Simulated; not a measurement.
# Timings for Lu3YO6: PBE, HSE06 and more

The system is a crystal of composition Lu3YO6. A run at the HSE06 level (10 atoms, 4×4×2 k mesh) needed 2.6 min, on 4 threads of an Arm Neoverse V2.

Cell: 10 atoms, space group Pm, edges of 5.777, 3.589 and 6.217 Å, angles of 90°, 12.89 Å³ per atom. Single points with forces, stress and bands on a path, run with an electronic-structure code. Settings: no spin polarisation. Each run used 4 threads of an Arm Neoverse V2.

| Method | Basis | k mesh | Gap (eV) | Pressure (GPa) | Largest force (eV/Å) | Wall time |
| --- | --- | --- | --- | --- | --- | --- |
| PBE | PAW, 420 eV | 4×8×4 | 4.00 | 4.0 | 0.113 | 37 s |
| r²SCAN | PAW, 500 eV | 4×8×4 | 4.64 | 0.0 | 0.001 | 42 s |
| HSE06 | PAW, 420 eV | 4×4×2 | 5.63 | 0.8 | 0.169 | 2.6 min |
| PBE0 | PAW, 420 eV | 4×4×2 | 6.35 | 0.9 | 0.169 | 2.6 min |

No ratio to PBE is drawn for r²SCAN, HSE06 or PBE0, since the runs differ in settings.

Starting cell: 10 atoms, space group Pm, edges of 5.845, 3.613 and 6.258 Å, angles of 90°, 13.22 Å³ per atom. Relaxation of cell and atoms, run with an electronic-structure code. Settings: plane waves to 500 eV with PAW; a 4×6×4 k mesh; no spin polarisation. r²SCAN took 2.9 min on 4 threads of an Arm Neoverse V2. Result: relaxed volume 12.89 Å³/atom, gap 4.64 eV.

The HSE06 run was launched with `dft run input.yaml --threads 4 --pin off --max-ram 6451MiB --backend cpu --events-out ev --progress --plain --runs-dir out`.

Times are wall-clock times, each measured once on a host shared with other jobs, which makes it rough. The program was a development build of December 2026, and later builds may differ in speed. Gaps are read on the k mesh, which can miss the band edges. The results hold for the settings shown, and need not be converged.
